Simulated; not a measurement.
# Timings for AlSi7O15: PBE, HSE06 and more

The system is a supercell of composition AlSi7O15 with a charge of −1 per cell. A run at the HSE06 level (23 atoms, 1×1×1 shifted k mesh) needed 7.9 s, on 8 threads of an Arm Neoverse V2, building on an earlier run.

Cell: 23 atoms, edges of 8.726, 8.726 and 7.186 Å, angles of 65.7°, 65.7° and 48.6°, 15.93 Å³ per atom. Single points with forces, run with an electronic-structure code. Settings: a 1×1×1 shifted k mesh; no spin polarisation. Each one ran with 8 threads of an Arm Neoverse V2.
- LDA (plane waves to 420 eV with PAW (an earlier set)): 1.2 s; gap 4.75 eV, largest force 0.463 eV/Å
- PBE (plane waves to 550 eV with PAW (an earlier set)): 1.6 s; gap 5.02 eV, largest force 0.020 eV/Å
- r²SCAN (plane waves to 500 eV with PAW (an earlier set)): 2.3 s; gap 5.45 eV, largest force 0.441 eV/Å
- HSE06 (plane waves to 420 eV with PAW (an earlier set); started from an earlier run; also populations and analysis of states): 7.9 s; gap 6.32 eV, largest force 0.520 eV/Å

No ratio to PBE is drawn for r²SCAN or HSE06, since the runs differ in settings. From LDA to HSE06 the gap goes from 4.75 to 6.32 eV.

The HSE06 run was launched with `dft run input.yaml --threads 8 --pin off --max-ram 18841MiB --backend cpu --events-out ev --progress --plain --runs-dir out`.

Each time is the wall time of a single run on a host shared with other jobs, which makes it rough. The times of the program are those of a development build of December 2026. Gaps lie between the cell's highest filled and lowest empty level on the k mesh. The 1×1×1 mesh is coarse, and a denser one would cost more. The results hold for the settings shown, and need not be converged.
